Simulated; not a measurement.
# What PBE and MP2 cost for C11H14N4

C11H14N4 has 29 atoms, and is taken here as neutral and with spin multiplicity 1. A run at the MP2/def2-SVP level (280 basis functions) finished in 18 s, on 4 threads of an Arm Neoverse V1, building on an earlier run. Every run below took under five minutes.

Neighbour distances: C–N 1.18 to 1.54 Å, C–C 1.37 to 1.53 Å, C–H 1.10 to 1.11 Å. Single points, run with an electronic-structure code. Settings: no search from other starts. Each one ran with 4 threads of an Arm Neoverse V1.

| Method | Basis | Energy (hartree) | Correlation energy (hartree) | HOMO–LUMO gap (eV) | Dipole (D) | Wall time | Notes |
| --- | --- | --- | --- | --- | --- | --- | --- |
| PBE-D4 | def2-TZVP (549 functions) | −645.98803 | – | 3.03 | – | 18 s | started from an earlier run |
| r²SCAN-D4 | def2-TZVP (549 functions) | −646.39934 | – | 3.30 | 7.49 | 35 s | started from an earlier run; also forces |
| HF | 6-31G (163 functions) | −642.10506 | – | 10.72 | – | 3.3 s |  |
| B3LYP-D4 | 6-31G (163 functions) | −646.37841 | – | 4.60 | – | 6.0 s |  |
| PBE0-D4 | def2-TZVP (549 functions) | −646.01597 | – | 4.84 | 7.41 | 67 s | started from an earlier run; also forces |
| MP2 | def2-SVP (280 functions) | −644.04678 | −2.12485 | – | – | 18 s | 15 frozen orbitals; started from an earlier run |

With matching settings and hardware, B3LYP-D4/6-31G took about 1.8 times as long as HF/6-31G. No ratio to HF/6-31G is drawn for PBE0-D4/def2-TZVP or MP2/def2-SVP, since the runs differ in settings.

The MP2/def2-SVP run was launched with `dft run in.yaml --threads 4 --pin off --events-out ev --progress --plain --max-ram 6963MiB`.

Each time is the wall time of a single run on a host shared with other jobs, which makes it rough. The times of the program are those of a development build of December 2026. Results belong to these settings; their convergence is not shown here.
